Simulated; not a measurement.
# The cost of calculations on C4H4O2

C4H4O2 (SMILES C#CCOC=O) has 10 atoms, and is taken here as neutral and with spin multiplicity 1. A run at the CCSD(T)/def2-TZVPP level (242 basis functions) took 6.0 s, on one NVIDIA H100 GPU and 2 threads of an AMD EPYC 7R13 (Zen 3).

Neighbour distances: C–O 1.19 to 1.43 Å, C–C 1.20 to 1.45 Å, C–H 1.06 to 1.10 Å. Single points, run with an electronic-structure code.

| Method | Basis | Energy (hartree) | Correlation energy (hartree) | HOMO–LUMO gap (eV) | Dipole (D) | Wall time | Hardware | Notes |
| --- | --- | --- | --- | --- | --- | --- | --- | --- |
| PBE-D4 | def2-TZVPP (242 functions) | −304.97835 | – | 5.48 | 1.67 | 2.9 s | 2 threads, AMD EPYC 7R13 (Zen 3) | also forces |
| r²SCAN-D4 | def2-TZVPP (242 functions) | −305.16099 | – | 6.05 | 1.71 | 5.0 s | 2 threads, AMD EPYC 7R13 (Zen 3) | also forces |
| B3LYP-D4 | def2-TZVPP (242 functions) | −305.34198 | – | 7.51 | 1.71 | 5.5 s | 2 threads, AMD EPYC 7R13 (Zen 3) | also forces |
| PBE0-D4 | def2-TZVPP (242 functions) | −304.98076 | – | 8.04 | – | 3.2 s | 2 threads, AMD EPYC 7R13 (Zen 3) |  |
| ωB97M-V | def2-TZVPP (242 functions) | −305.22503 | – | 12.60 | 1.69 | 12 s | 2 threads, AMD EPYC 7R13 (Zen 3) | also forces |
| B2PLYP | def2-TZVPP (242 functions) | −305.09830 | – | – | – | 7.0 s | 2 threads, AMD EPYC 7R13 (Zen 3) | 6 frozen orbitals |
| MP2 | def2-QZVPP (462 functions) | −304.75241 | −1.15893 | – | – | 5.0 s | 1 × NVIDIA H100 + 2 threads, AMD EPYC 7R13 (Zen 3) | 6 frozen orbitals |
| CCSD(T) | def2-TZVPP (242 functions) | −304.73085 | −1.15062 | – | – | 6.0 s | 1 × NVIDIA H100 + 2 threads, AMD EPYC 7R13 (Zen 3) | 6 frozen orbitals |

At the same numerical settings on the same kind of machine, r²SCAN-D4/def2-TZVPP took about 1.7 times as long as PBE-D4/def2-TZVPP, and ωB97M-V/def2-TZVPP about 4.0 times. No ratio to PBE-D4/def2-TZVPP is drawn for some of the others, since the runs differ in hardware or settings.

Neighbour distances at the start: C–O 1.19 to 1.44 Å, C–C 1.20 to 1.45 Å, C–H 1.05 to 1.10 Å. Geometry optimisation, computed with an electronic-structure code. Settings: def2-TZVP (210 functions). PBE0-D4 took 37 s on one NVIDIA H100 GPU and 2 threads of an AMD EPYC 7R13 (Zen 3). Result: energy −304.97929 hartree, dipole 1.71 D.

The CCSD(T)/def2-TZVPP run was launched with `dft run in.yaml --threads 2 --pin off --events-out ev --progress --plain --max-ram 22528MiB --backend cuda --devices 0, --max-vram 18GiB`.

Each time is the wall time of a single run on a host shared with other jobs, which makes it rough. Other jobs may have used the GPU too. The program was a development build of December 2026, and later builds may differ in speed. Unless noted, its times include a search for a lower state from other starts. The results hold for the settings shown, and need not be converged.
